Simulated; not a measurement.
# Timings for B6Sb: PBE, CCSD(T) and more

B6Sb has 7 atoms, and is taken here with a charge of −1 and with spin multiplicity 1. A run at the CCSD(T)/def2-SVPD level (152 basis functions) finished in 36 s, on 4 threads of an Arm Neoverse V2, building on an earlier run. Every run below took under a minute.

Neighbour distances: B–Sb 2.20 to 2.37 Å, B–B 1.55 to 1.75 Å. Single points, run with an electronic-structure code. Settings: no search from other starts; core potential; started from an earlier run. Each run used 4 threads of an Arm Neoverse V2.

| Method | Basis | Energy (hartree) | Correlation energy (hartree) | HOMO–LUMO gap (eV) | Wall time | Notes |
| --- | --- | --- | --- | --- | --- | --- |
| PBE-D4 | def2-TZVPD (278 functions) | −389.05970 | – | 0.49 | 5.0 s | also forces |
| r²SCAN-D4 | def2-TZVPD (278 functions) | −389.27877 | – | 0.62 | 8.5 s |  |
| HSE06-D4 | def2-TZVPD (278 functions) | −389.06640 | – | 1.12 | 6.5 s |  |
| PBE0-D4 | def2-TZVPD (278 functions) | −389.07818 | – | 1.85 | 8.5 s |  |
| r²SCANh-D4 | def2-TZVPD (278 functions) | −389.25729 | – | 1.15 | 10 s |  |
| PBE-QIDH | def2-TZVPD (278 functions) | −388.83506 | – | – | 15 s | 10 frozen orbitals |
| MP2 | def2-TZVPD (278 functions) | −388.15824 | −0.99007 | – | 12 s | 10 frozen orbitals |
| CCSD(T) | def2-SVPD (152 functions) | −387.75234 | −0.74377 | – | 36 s | 10 frozen orbitals |

No ratio to PBE-D4/def2-TZVPD is drawn for the higher levels, since the runs differ in settings.

The CCSD(T)/def2-SVPD run was launched with `dft run in.yaml --threads 4 --pin off --events-out ev --progress --plain --max-ram 4787MiB`.

Times are wall-clock times, each measured once on a shared host, where other jobs can slow it. The program was a development build of December 2026, and later builds may differ in speed. The results hold for the settings shown, and need not be converged.
